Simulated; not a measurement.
The cost of calculations on C5H16AlN

C5H16AlN has 23 atoms, and is taken here as neutral and with spin multiplicity 3, which need not be its ground state. A run at the PBE0-D4/def2-TZVP level (319 basis functions) finished in 5.0 s, on one NVIDIA H100 GPU and 2 threads of an AMD EPYC 7R13 (Zen 3). Every run below took under ten seconds.

Neighbour distances include: Al–N 2.09 Å, Al–C 1.99 Å, C–N 1.46 Å, N–H 1.02 Å. Single points, computed with an electronic-structure code. Settings: def2-TZVP (319 functions); unrestricted; no search from other starts. Hardware for each run: one NVIDIA H100 GPU and 2 threads of an AMD EPYC 7R13 (Zen 3).

Method     Energy (hartree)  Wall time  Notes
PBE-D4     −496.78845        2.7 s      started from an earlier run
r²SCAN-D4  −497.08196        5.5 s      started from an earlier run
PBE0-D4    −496.83941        5.0 s

No ratio to PBE-D4 is drawn for r²SCAN-D4 or PBE0-D4, because of different settings or a start from an earlier run.

The PBE0-D4 run was launched with:
    dft run in.yaml --threads 2 --pin off --events-out ev --progress --plain --max-ram 20480MiB --backend cuda --devices 0, --max-vram 18GiB

Times are wall-clock times, each measured once on a shared host, where other jobs can slow it. Other jobs may have used the GPU too. The program was a development build of December 2026, and later builds may differ in speed. Results belong to these settings; their convergence is not shown here.
